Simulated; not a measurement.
# How long does r²SCAN take for Ba2RuO3?

The system is a crystal of composition Ba2RuO3. A run at the r²SCAN level (6 atoms, 12×12×12 k mesh) took 3.4 min, on 1 thread of an AMD EPYC 9R45 (Zen 5).

Cell: 6 atoms, space group Immm, edges of 7.350 Å, angles of 148°, 149.7° and 44.6°, 17.64 Å³ per atom. Single points with forces, stress, bands on a path, DOS, Bader charges, populations and fields on a grid, computed with an electronic-structure code. Settings: a 12×12×12 k mesh; no spin polarisation. Each one ran with 1 thread of an AMD EPYC 9R45 (Zen 5).

| Method | Basis | Gap (eV) | Pressure (GPa) | Largest force (eV/Å) | Wall time |
| --- | --- | --- | --- | --- | --- |
| PBE | PAW, 420 eV | none | 0.0 | 0.001 | 2.2 min |
| r²SCAN | PAW, 500 eV | none | −1.8 | 0.075 | 3.4 min |

No ratio is drawn from the two times, since the runs differ in settings.

The r²SCAN run was launched with `dft run input.yaml --threads 1 --pin off --max-ram 2560MiB --backend cpu --events-out ev --progress --plain --runs-dir out`.

Each time is the wall time of a single run on a host shared with other jobs, which makes it rough. The program was a development build of December 2026, and later builds may differ in speed. Results belong to these settings; their convergence is not shown here.
